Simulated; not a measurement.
# Timings for CInOSi: HF and r²SCAN

CInOSi (SMILES [Si-]1=[C]2[In][O+]12) has 4 atoms, and is taken here as neutral and with spin multiplicity 2. A run at the r²SCAN-D4/def2-SVP level (72 basis functions) finished in 3.6 s, on 1 thread of an Intel Xeon 6975P-C (Granite Rapids). Every run below took under ten seconds.

Neighbour distances include: In–O 2.24 Å, In–C 2.28 Å, Si–O 1.71 Å, Si–C 1.82 Å. Single points, computed with an electronic-structure code. Settings: unrestricted. Each one ran with 1 thread of an Intel Xeon 6975P-C (Granite Rapids).
- r²SCAN-D4 (def2-SVP, 72 functions; no search from other starts; core potential): 3.6 s; energy −592.65112 hartree
- HF (STO-3G, 46 functions): 3.6 s; energy −6079.58291 hartree

No cost ratio is given, since the runs differ in settings.

The r²SCAN-D4/def2-SVP run was launched with `dft run input.yaml --threads 1 --pin off --max-ram 2610MiB --events-out events.jsonl --progress --plain --runs-dir runs`.

Times are wall-clock times, each measured once on a shared host, where other jobs can slow it. The program was a development build of December 2026, and later builds may differ in speed. Unless noted, its times include a search for a lower state from other starts. Results belong to these settings; their convergence is not shown here.
